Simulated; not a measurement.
# Timings for BSi2NH7F: HF and r²SCAN

BSi2NH7F (SMILES BN[SiH2][SiH2]F) has 12 atoms, and is taken here as neutral and with spin multiplicity 1. A run at the r²SCAN-D4/def2-SVP level (113 basis functions) needed 2.1 s, on 2 threads of an Arm Neoverse V2.

Neighbour distances include: Si–Si 2.30 Å, Si–F 1.62 Å, Si–N 1.75 Å, B–N 1.39 Å. Single points, computed with an electronic-structure code. Hardware for each run: 2 threads of an Arm Neoverse V2.

| Method | Basis | Energy (hartree) | HOMO–LUMO gap (eV) | Wall time | Notes |
| --- | --- | --- | --- | --- | --- |
| r²SCAN-D4 | def2-SVP (113 functions) | −762.25595 | 6.02 | 2.1 s | no search from other starts |
| HF | STO-3G (40 functions) | −751.52143 | – | 0.16 s |  |

No cost ratio is given, since the runs differ in settings.

The r²SCAN-D4/def2-SVP run was launched with `dft run input.yaml --threads 2 --pin off --max-ram 4350MiB --events-out events.jsonl --progress --plain --runs-dir runs`.

Each time is the wall time of a single run on a host shared with other jobs, which makes it rough. The times of the program are those of a development build of December 2026. Unless noted, its times include a search for a lower state from other starts. The results hold for the settings shown, and need not be converged.
